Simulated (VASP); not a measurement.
# MgLu2La2 at 2 levels of theory: results, times and hardware

The system is a crystal of composition MgLu2La2. A run at the HSE06 level (10 atoms, 1×1×3 k mesh) took 21 min in VASP, with 1 MPI rank on an AMD EPYC (Zen 5).

Cell: 10 atoms, space group P4/mbm, edges of 8.432, 8.432 and 4.219 Å, angles of 90°, 30.00 Å³ per atom. Single points with forces and stress, computed with VASP 6.6.1. Settings: no spin polarisation.

| Method | Basis | k mesh | Gap (eV) | Pressure (GPa) | Largest force (eV/Å) | Wall time | Hardware | Notes |
| --- | --- | --- | --- | --- | --- | --- | --- | --- |
| PBE | PAW (La, Lu, Mg), 600 eV | 4×4×8 | none | 4.1 | 1.663 | 25 min | 1 MPI rank, Intel Xeon (Emerald Rapids) |  |
| HSE06 | PAW (La, Lu, Mg), 520 eV | 1×1×3 | none | 5.8 | 1.475 | 21 min | 1 MPI rank, AMD EPYC (Zen 5) | PRECFOCK = Fast |

No ratio is drawn from the two times, since the runs differ in hardware and settings. The forces show that the atoms are well away from equilibrium. The time of HSE06 includes a first step with PBE, which took 94 s.

Each step of the HSE06 run was launched with `mpirun -np 1 vasp_std > vasp.out`.

Each time is the wall time of a single run on a shared host, where other jobs can slow it. The 1×1×3 mesh is coarse, and a denser one would cost more. Results belong to these settings; their convergence is not shown here.
